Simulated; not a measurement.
# How long does r²SCAN take for Ag3In?

The system is a crystal of composition Ag3In. A relaxation of cell and atoms at the r²SCAN level (8 atoms, 12×12×12 k mesh) finished in 3.3 min, on 4 threads of an Intel Xeon 6975P-C (Granite Rapids). Every run below took under ten minutes.

Starting cell: 8 atoms, space group P6_3/mmc, edges of 5.940, 5.940 and 4.790 Å, angles of 90°, 90° and 120°, 18.30 Å³ per atom. Relaxations of cell and atoms, run with an electronic-structure code. Further output: fields on a grid. Settings: a 12×12×12 k mesh; no spin polarisation.
- LDA (plane waves to 420 eV with PAW): 6.4 min on 4 threads of an Arm Neoverse N1; relaxed volume 17.06 Å³/atom, no gap
- PBE (plane waves to 420 eV with PAW): 4.9 min on 4 threads of an Arm Neoverse N1; relaxed volume 18.98 Å³/atom, no gap
- r²SCAN (plane waves to 500 eV with PAW): 3.3 min on 4 threads of an Intel Xeon 6975P-C (Granite Rapids); relaxed volume 18.35 Å³/atom, no gap

No ratio to PBE is drawn for r²SCAN, since the runs differ in hardware and settings.

The r²SCAN run was launched with `dft run input.yaml --threads 4 --pin off --max-ram 8192MiB --backend cpu --events-out ev --progress --plain --runs-dir out`.

Each time is the wall time of a single run on a shared host, where other jobs can slow it. The times of the program are those of a development build of December 2026. The results hold for the settings shown, and need not be converged.
